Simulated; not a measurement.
# Timings for CH2NaO: PBE, CCSD(T) and more

CH2NaO has 5 atoms, and is taken here as neutral and with spin multiplicity 2. A run at the CCSD(T)/def2-TZVPP level (122 basis functions) needed 52 s, on 2 threads of an Arm Neoverse V2. Every run below took under a minute.

Neighbour distances: Na–C 2.25 Å, C–O 1.40 Å, O–H 0.96 Å, C–H 1.10 Å. Single points, computed with an electronic-structure code. Settings: def2-TZVPP (122 functions); unrestricted. Each run used 2 threads of an Arm Neoverse V2.
- PBE-D4: 3.8 s; energy −276.53004 hartree
- r²SCAN-D4: 7.5 s; energy −276.68134 hartree
- B3LYP-D4: 4.4 s; energy −276.79320 hartree
- PBE0-D4: 3.9 s; energy −276.54176 hartree
- ωB97M-V: 12 s; energy −276.71300 hartree
- CCSD(T) (3 frozen orbitals): 52 s; energy −276.30189 hartree, correlation energy −0.60368 hartree

No ratio to PBE-D4 is drawn for the higher levels, because of different settings or searches for a lower state.

The CCSD(T) run was launched with `dft run in.yaml --threads 2 --pin off --events-out ev --progress --plain --max-ram 4352MiB`.

Times are wall-clock times, each measured once on a shared host, where other jobs can slow it. The program was a development build of December 2026, and later builds may differ in speed. Unless noted, its times include a search for a lower state from other starts. The results hold for the settings shown, and need not be converged.
